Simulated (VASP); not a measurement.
# How long does r²SCAN take for CeCr3?

The system is a crystal of composition CeCr3. A run at the r²SCAN level (4 atoms, 5×5×5 k mesh) finished in 5.8 min in VASP, with 1 MPI rank on an AMD EPYC 7R13 (Zen 3).

Cell: 4 atoms, space group Pm-3m, edges of 4.000 Å, angles of 90°, 16.01 Å³ per atom. Single points, computed with VASP 6.6.1. Settings: a 5×5×5 k mesh; no spin polarisation. Hardware for each run: 1 MPI rank on an AMD EPYC 7R13 (Zen 3).

| Method | Basis | Gap (eV) | Pressure (GPa) | Wall time | Notes |
| --- | --- | --- | --- | --- | --- |
| PBEsol | PAW (Ce, Cr_pv), 500 eV | none | −12.0 | 56 s |  |
| r²SCAN | PAW (Ce, Cr_pv), 800 eV | none | −8.4 | 5.8 min | also fields on a grid |

No ratio is drawn from the two times, since the runs differ in settings. The time of r²SCAN includes a first step with PBE, which took 1.8 min. A busy host probably lengthened the runs of PBEsol and r²SCAN.

Each step of the r²SCAN run was launched with `mpirun -np 1 vasp_std > vasp.out`.

Times are wall-clock times, each measured once on a shared host, where other jobs can slow it. Results belong to these settings; their convergence is not shown here.
